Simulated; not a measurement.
# What PBE and PBE0 cost for B3N3

B3N3 has 6 atoms, and is taken here with a charge of −1 and with spin multiplicity 2. A run at the PBE0-D4/def2-TZVPD level (222 basis functions) needed 3.8 s, on 4 threads of an Arm Neoverse V1, building on an earlier run.

Neighbour distances: B–N 1.36 Å, B–B 1.89 Å. Single points, computed with an electronic-structure code. Settings: def2-TZVPD (222 functions); unrestricted; no search from other starts; started from an earlier run. Hardware for each run: 4 threads of an Arm Neoverse V1.

| Method | Energy (hartree) | Wall time |
| --- | --- | --- |
| PBE-D4 | −238.69764 | 3.0 s |
| r²SCAN-D4 | −238.85911 | 6.0 s |
| PBE0-D4 | −238.69885 | 3.8 s |

No ratio to PBE-D4 is drawn for r²SCAN-D4 or PBE0-D4, because of a start from an earlier run. The highest filled level lies above zero in at least one run, where the extra charge is then held only by the finite basis.

The PBE0-D4 run was launched with `dft run in.yaml --threads 4 --pin off --events-out ev --progress --plain --max-ram 3916MiB`.

Each time is the wall time of a single run on a host shared with other jobs, which makes it rough. The times of the program are those of a development build of December 2026. Results belong to these settings; their convergence is not shown here.
